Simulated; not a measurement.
# The cost of calculations on C2H7BSn

C2H7BSn (SMILES B[C](=C)[SnH3]) has 11 atoms, and is taken here as neutral and with spin multiplicity 1. A run at the CCSD(T)/def2-TZVPP level (241 basis functions) needed 2.6 min, on 4 threads of an Arm Neoverse V1. Every run below took under five minutes.

Neighbour distances include: Sn–C 2.14 Å, C–C 1.34 Å, B–C 1.54 Å, Sn–H 1.71 Å. Single points, computed with an electronic-structure code. Settings: core potential. Each run used 4 threads of an Arm Neoverse V1.

| Method | Basis | Energy (hartree) | Correlation energy (hartree) | HOMO–LUMO gap (eV) | Dipole (D) | Wall time | Notes |
| --- | --- | --- | --- | --- | --- | --- | --- |
| PBE-D4 | def2-TZVPP (241 functions) | −319.36883 | – | 3.48 | 1.23 | 2.4 s | also forces |
| r²SCAN-D4 | def2-TZVPP (241 functions) | −319.54083 | – | 3.96 | 1.23 | 4.7 s | also forces |
| B3LYP-D4 | def2-TZVPP (241 functions) | −319.63362 | – | 5.27 | 1.21 | 4.2 s | also forces |
| PBE0-D4 | def2-TZVPP (241 functions) | −319.40123 | – | 5.65 | – | 2.7 s |  |
| ωB97X-V | def2-TZVPP (241 functions) | −319.48565 | – | 10.14 | – | 7.5 s |  |
| B2PLYP | def2-TZVPP (241 functions) | −319.21638 | – | – | – | 5.5 s | 7 frozen orbitals |
| MP2 | def2-QZVPP (463 functions) | −318.82023 | −0.99888 | – | – | 21 s | 7 frozen orbitals |
| CCSD(T) | def2-TZVPP (241 functions) | −318.64390 | −0.82908 | – | – | 2.6 min | 7 frozen orbitals |

At the same numerical settings on the same kind of machine, r²SCAN-D4/def2-TZVPP took about 1.9 times as long as PBE-D4/def2-TZVPP, and B3LYP-D4/def2-TZVPP about 1.7 times. No ratio to PBE-D4/def2-TZVPP is drawn for the other higher levels, since the runs differ in settings.

The CCSD(T)/def2-TZVPP run was launched with `dft run in.yaml --threads 4 --pin off --events-out ev --progress --plain --max-ram 10444MiB`.

Times are wall-clock times, each measured once on a shared host, where other jobs can slow it. The times of the program are those of a development build of December 2026. Unless noted, its times include a search for a lower state from other starts. Results belong to these settings; their convergence is not shown here.
